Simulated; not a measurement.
# Timings for C48H8: PBEsol and HSE06

The system is a slab of composition C48H8. A run at the HSE06 level (56 atoms, 2×2×1 k mesh) needed 7.9 min, on 7 threads of an Arm Neoverse V2. Every run below took under ten minutes.

Starting cell: 56 atoms, edges of 5.026, 5.026 and 25.273 Å, angles of 90°. Relaxation of the atoms, run with an electronic-structure code. Further output: populations. Settings: plane waves to 420 eV with PAW; a 3×3×1 k mesh; no spin polarisation. PBEsol took 2.0 min on 7 threads of an Arm Neoverse V2. Result: gap 3.08 eV.

Cell: 56 atoms, edges of 5.026, 5.026 and 25.273 Å, angles of 90°. Its atoms' positions may differ from those above. Single point with forces, populations and analysis of states, computed with an electronic-structure code. Settings: plane waves to 420 eV with PAW; a 2×2×1 k mesh; no spin polarisation. HSE06 took 7.9 min on 7 threads of an Arm Neoverse V2. Result: gap 3.76 eV, largest force 0.361 eV/Å.

The HSE06 run was launched with `dft run in.yaml --threads 7 --pin off --max-ram 13300MiB --runs-dir r --events-out ev --progress --plain`.

Each time is the wall time of a single run on a host shared with other jobs, which makes it rough. The times of the program are those of a development build of December 2026. Gaps lie between the cell's highest filled and lowest empty level on the k mesh. Results belong to these settings; their convergence is not shown here.
